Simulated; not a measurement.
# Al6Ge: results and run times by method

Al6Ge has 7 atoms, and is taken here as neutral and with spin multiplicity 1. A run at the CCSD(T)/def2-SVP level (140 basis functions) finished in 18 s, on 4 threads of an Arm Neoverse V2, building on an earlier run.

Neighbour distances: Al–Ge 2.52 to 2.67 Å, Al–Al 2.49 to 2.73 Å. Single points, computed with an electronic-structure code. Settings: no search from other starts; started from an earlier run. Each one ran with 4 threads of an Arm Neoverse V2.

| Method | Basis | Energy (hartree) | Correlation energy (hartree) | HOMO–LUMO gap (eV) | Dipole (D) | Wall time | Notes |
| --- | --- | --- | --- | --- | --- | --- | --- |
| BLYP-D4 | def2-TZVP (270 functions) | −3531.76891 | – | 0.84 | – | 6.0 s |  |
| PBE-D4 | def2-TZVP (270 functions) | −3530.59489 | – | 0.85 | 1.27 | 6.5 s | also forces |
| r²SCAN-D4 | def2-TZVP (270 functions) | −3531.50630 | – | 0.98 | – | 13 s |  |
| HF | def2-TZVP (270 functions) | −3526.83109 | – | 5.65 | – | 9.0 s |  |
| PBE0-D4 | def2-TZVP (270 functions) | −3530.74826 | – | 2.04 | – | 11 s |  |
| CCSD(T) | def2-SVP (140 functions) | −3526.76246 | −0.70747 | – | – | 18 s | 39 frozen orbitals |

No ratio to PBE-D4/def2-TZVP is drawn for r²SCAN-D4/def2-TZVP, PBE0-D4/def2-TZVP or CCSD(T)/def2-SVP, since the runs differ in settings.

The CCSD(T)/def2-SVP run was launched with `dft run in.yaml --threads 4 --pin off --events-out ev --progress --plain --max-ram 4787MiB`.

Times are wall-clock times, each measured once on a host shared with other jobs, which makes it rough. The program was a development build of December 2026, and later builds may differ in speed. Results belong to these settings; their convergence is not shown here.
